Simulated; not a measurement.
# The cost of calculations on BSiH4OF

BSiH4OF has 8 atoms, and is taken here as neutral and with spin multiplicity 1. A run at the CCSD(T)/def2-TZVPP level (191 basis functions) needed 44 s, on 2 threads of an Intel Xeon Platinum 8488C (Sapphire Rapids). Every run below took under a minute.

Neighbour distances include: Si–O 1.64 Å, B–O 1.33 Å, Si–H 1.53 Å, F–H 0.93 Å. No bond of normal length joins BSiH3O and HF, which come within 2.50 Å. Single points, computed with an electronic-structure code. Settings: def2-TZVPP (191 functions). Hardware for each run: 2 threads of an Intel Xeon Platinum 8488C (Sapphire Rapids).
- PBE-D4: 1.4 s; energy −491.55523 hartree
- r²SCAN-D4: 2.4 s; energy −491.79557 hartree
- B3LYP-D4: 2.2 s; energy −491.96684 hartree
- PBE0-D4: 2.2 s; energy −491.58661 hartree, HOMO–LUMO gap 4.80 eV
- ωB97M-V: 5.5 s; energy −491.84122 hartree
- CCSD(T) (8 frozen orbitals): 44 s; energy −491.13219 hartree, correlation energy −0.76615 hartree

With matching settings and hardware, r²SCAN-D4 took about 1.7 times as long as PBE-D4, ωB97M-V about 4.1 times and CCSD(T) about 32 times.

The CCSD(T) run was launched with `dft run in.yaml --threads 2 --pin off --events-out ev --progress --plain --max-ram 4352MiB`.

Times are wall-clock times, each measured once on a shared host, where other jobs can slow it. The times of the program are those of a development build of December 2026. Unless noted, its times include a search for a lower state from other starts. Results belong to these settings; their convergence is not shown here.
